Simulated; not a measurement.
# Timings for C4H12AlP: PBE and PBE0

C4H12AlP has 18 atoms, and is taken here as neutral and with spin multiplicity 3, which need not be its ground state. A run at the PBE0-D4/def2-TZVP level (270 basis functions) finished in 33 s, on 4 threads of an Arm Neoverse V2.

Neighbour distances include: C–P 1.75 to 1.83 Å, Al–C 2.03 to 2.13 Å, C–C 1.54 Å, P–H 1.42 to 1.44 Å. Single points, run with an electronic-structure code. Settings: def2-TZVP (270 functions); unrestricted; no search from other starts. Each one ran with 4 threads of an Arm Neoverse V2.

| Method | Energy (hartree) | Wall time | Notes |
| --- | --- | --- | --- |
| PBE-D4 | −742.77555 | 10 s | started from an earlier run |
| PBE0-D4 | −742.84516 | 33 s |  |

No cost ratio is given, since the runs differ in settings.

The PBE0-D4 run was launched with `dft run in.yaml --threads 4 --pin off --events-out ev --progress --plain --max-ram 4787MiB`.

Each time is the wall time of a single run on a host shared with other jobs, which makes it rough. The times of the program are those of a development build of December 2026. Results belong to these settings; their convergence is not shown here.
